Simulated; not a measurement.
# GeHBrCl at 12 levels of theory: results, times and hardware

GeHBrCl (SMILES [Cl][GeH][Br]) has 4 atoms, and is taken here as neutral and with spin multiplicity 2. A run at the CCSD(T)/def2-TZVPP level (152 basis functions) took 50 s, on 4 threads of an Intel Xeon Platinum 8375C (Ice Lake).

Neighbour distances: Ge–Br 2.31 Å, Ge–Cl 2.15 Å, Ge–H 1.56 Å. Single points, computed with an electronic-structure code. Settings: unrestricted. Each run used 4 threads of an Intel Xeon Platinum 8375C (Ice Lake).

| Method | Basis | Energy (hartree) | Correlation energy (hartree) | Dipole (D) | Wall time | Notes |
| --- | --- | --- | --- | --- | --- | --- |
| LDA | def2-TZVPP (152 functions) | −5103.81552 | – | – | 0.75 s |  |
| BLYP-D4 | def2-TZVPP (152 functions) | −5112.11415 | – | – | 1.2 s |  |
| B97M-V | def2-TZVPP (152 functions) | −5111.05387 | – | – | 4.5 s |  |
| r²SCAN-D4 | def2-TZVPP (152 functions) | −5111.97445 | – | 1.57 | 3.1 s | also forces |
| HF | def2-TZVP (139 functions) | −5107.94289 | – | – | 1.4 s |  |
| HSE06-D4 | def2-TZVPP (152 functions) | −5111.31664 | – | – | 2.5 s |  |
| PBE0-D4 | def2-TZVPP (152 functions) | −5111.31904 | – | – | 2.2 s |  |
| r²SCAN0-D4 | def2-TZVPP (152 functions) | −5111.95085 | – | – | 3.7 s |  |
| PBE-QIDH | def2-TZVPP (152 functions) | −5110.59225 | – | – | 2.7 s | 23 frozen orbitals |
| MP2 | def2-QZVPP (278 functions) | −5109.33612 | −1.28879 | – | 8.5 s | 23 frozen orbitals |
| RPA@PBE | def2-TZVPP (152 functions) | −5108.96033 | −1.07821 | – | 2.0 s | 23 frozen orbitals |
| CCSD(T) | def2-TZVPP (152 functions) | −5108.68292 | −0.73977 | – | 50 s | 23 frozen orbitals |

No ratio to LDA/def2-TZVPP is drawn for the higher levels, because of different settings or searches for a lower state.

The CCSD(T)/def2-TZVPP run was launched with `dft run in.yaml --threads 4 --pin off --events-out ev --progress --plain --max-ram 10444MiB`.

Times are wall-clock times, each measured once on a shared host, where other jobs can slow it. The times of the program are those of a development build of December 2026. Unless noted, its times include a search for a lower state from other starts. The results hold for the settings shown, and need not be converged.
